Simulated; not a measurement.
The cost of calculations on CH8NSi

CH8NSi has 11 atoms, and is taken here with a charge of +1 and with spin multiplicity 1. A run at the CCSD(T)/def2-TZVPP level (216 basis functions) took 66 s, on 2 threads of an Arm Neoverse V2. Every run below took under five minutes.

Neighbour distances: C–N 1.28 Å, Si–H 1.48 to 1.52 Å, N–H 1.01 Å, C–H 1.08 Å. No bond of normal length joins CH4N and SiH4, which come within 2.03 Å. Single points, computed with an electronic-structure code. Settings: def2-TZVPP (216 functions). Hardware for each run: 2 threads of an Arm Neoverse V2.

Method     Energy (hartree)  Correlation energy (hartree)  HOMO–LUMO gap (eV)  Wall time  Notes
PBE-D4     −386.62460        –                             –                   1.9 s
r²SCAN-D4  −386.81713        –                             –                   3.5 s
B3LYP-D4   −386.94734        –                             –                   2.5 s
PBE0-D4    −386.66493        –                             6.03                2.6 s
ωB97M-V    −386.81688        –                             –                   8.5 s
CCSD(T)    −386.25934        −0.57580                      –                   66 s       7 frozen orbitals

On like hardware and at like settings, r²SCAN-D4 took about 1.9 times as long as PBE-D4, ωB97M-V about 4.6 times and CCSD(T) about 35 times.

The CCSD(T) run was launched with:
    dft run in.yaml --threads 2 --pin off --events-out ev --progress --plain --max-ram 4352MiB

Times are wall-clock times, each measured once on a shared host, where other jobs can slow it. The program was a development build of December 2026, and later builds may differ in speed. Unless noted, its times include a search for a lower state from other starts. The results hold for the settings shown, and need not be converged.
